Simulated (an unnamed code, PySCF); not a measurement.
C3H4F2O at 5 levels of theory: results, times and hardware

C3H4F2O (SMILES FC1(F)COC1) has 10 atoms, and is taken here as neutral and with spin multiplicity 1. A run at the CCSD(T)/def2-SVP level (104 basis functions) finished in 18 s in the unnamed code, on 2 threads of an Intel Xeon at 2.5 GHz (Skylake/Cascade Lake).

Neighbour distances: C–F 1.35 Å, C–O 1.43 Å, C–C 1.53 Å, C–H 1.09 Å. TDDFT calculations with polarisability, run with PySCF 2.14.0 (with in-house routines). Settings: density fitting. Each run used 1 thread of an Arm Neoverse V2.

Method  Basis                        Lowest singlet excitation (eV)  HOMO–LUMO gap (eV)  Notes
BP86    aug-cc-pVDZ (174 functions)  6.17                            6.09                3 singlets; Tamm–Dancoff
PBE0    def2-SVPD (161 functions)    7.14                            8.79                6 singlets and 2 triplets; also fields on a grid

Another geometry was used too. Neighbour distances: C–F 1.35 Å, C–O 1.44 Å, C–C 1.53 Å, C–H 1.10 Å. Single points, run with the unnamed code. Each run used 2 threads of an Intel Xeon at 2.5 GHz (Skylake/Cascade Lake).

Method   Basis                       Energy (hartree)  Correlation energy (hartree)  Wall time  Notes
MP2      def2-TZVPP (242 functions)  −391.00877        −1.21606                      13 s       6 frozen orbitals
CCSD(T)  def2-SVP (104 functions)    −390.32755        −1.00839                      18 s       6 frozen orbitals

No cost ratio is given, since the runs differ in settings.

Neighbour distances: C–F 1.35 Å, C–O 1.43 Å, C–C 1.53 Å, C–H 1.09 Å. Single point, run with the unnamed code. Settings: def2-SVP (104 functions); no search from other starts. r²SCAN-D4 took 3.3 s on 2 threads of an Intel Xeon at 2.5 GHz (Skylake/Cascade Lake). Result: energy −391.09995 hartree, HOMO–LUMO gap 7.41 eV.

The CCSD(T)/def2-SVP run was launched with:
    dft run input.yaml --threads 2 --pin off --max-ram 5220MiB --events-out events.jsonl --progress --plain --runs-dir runs

Each time is the wall time of a single run on a host shared with other jobs, which makes it rough. The times of the unnamed code are those of a development build of December 2026. Unless noted, its times include a search for a lower state from other starts. Results belong to these settings; their convergence is not shown here.
